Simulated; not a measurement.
# Timings for AuZn32Se32: PBEsol and HSE06

The system is a supercell of composition AuZn32Se32 with a charge of +1 per cell. A run at the HSE06 level (65 atoms, 1×1×1 shifted k mesh) finished in 44 s, on one NVIDIA GB200 GPU and 8 threads of an Arm Neoverse V2. Every run below took under a minute.

Cell: 65 atoms, edges of 11.267 Å, angles of 90°, 22.00 Å³ per atom. Single point with forces, populations and analysis of states, run with an electronic-structure code. Settings: plane waves to 420 eV with PAW; a 1×1×1 shifted k mesh; no spin polarisation; symmetry off. HSE06 took 44 s on one NVIDIA GB200 GPU and 8 threads of an Arm Neoverse V2. Result: gap 2.88 eV, largest force 0.131 eV/Å.

Starting cell: 65 atoms, edges of 11.267 Å, angles of 90°, 22.00 Å³ per atom. Its atoms' positions may differ from those above. Relaxation of the atoms, computed with an electronic-structure code. Further output: populations. Settings: plane waves to 420 eV with PAW; a 1×1×1 shifted k mesh; no spin polarisation; symmetry off. PBEsol took 4.6 s on one NVIDIA GB200 GPU and 8 threads of an Arm Neoverse V2. Result: gap 1.92 eV.

The HSE06 run was launched with `dft run in.yaml --threads 8 --pin off --max-ram 118750MiB --runs-dir r --events-out ev --progress --plain --backend cuda --devices 0, --max-vram 170GiB`.

Times are wall-clock times, each measured once on a shared host, where other jobs can slow it. Other jobs may have used the GPU too. The program was a development build of December 2026, and later builds may differ in speed. Gaps lie between the cell's highest filled and lowest empty level on the k mesh. Results belong to these settings; their convergence is not shown here.
